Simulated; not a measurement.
# How long does HSE06 take for InSi47O95?

The system is a supercell of composition InSi47O95 with a charge of +1 per cell. A run at the HSE06 level (143 atoms, 1×1×1 k mesh) finished in 3.3 min, on 8 threads of an Intel Xeon 6975P-C (Granite Rapids), building on an earlier run. Every run below took under five minutes.

Cell: 143 atoms, edges of 11.362, 14.372 and 14.189 Å, angles of 90°, 90° and 108.4°, 15.37 Å³ per atom. Single points with forces, computed with an electronic-structure code. Settings: no spin polarisation. Each one ran with 8 threads of an Intel Xeon 6975P-C (Granite Rapids).

| Method | Basis | k mesh | Gap (eV) | Largest force (eV/Å) | Wall time | Notes |
| --- | --- | --- | --- | --- | --- | --- |
| PBE | PAW (an earlier set), 420 eV | 2×2×2 shifted | 4.03 | 0.014 | 85 s | started from an earlier run; also populations and analysis of states |
| r²SCAN | PAW (an earlier set), 500 eV | 1×1×1 | 4.60 | 0.573 | 20 s |  |
| HSE06 | PAW (an earlier set), 420 eV | 1×1×1 | 5.77 | 0.760 | 3.3 min | started from an earlier run; also populations and analysis of states |

No ratio to PBE is drawn for r²SCAN or HSE06, since the runs differ in settings.

The HSE06 run was launched with `dft run input.yaml --threads 8 --pin off --max-ram 19783MiB --backend cpu --events-out ev --progress --plain --runs-dir out`.

Times are wall-clock times, each measured once on a host shared with other jobs, which makes it rough. The times of the program are those of a development build of December 2026. Gaps lie between the cell's highest filled and lowest empty level on the k mesh. The results hold for the settings shown, and need not be converged.
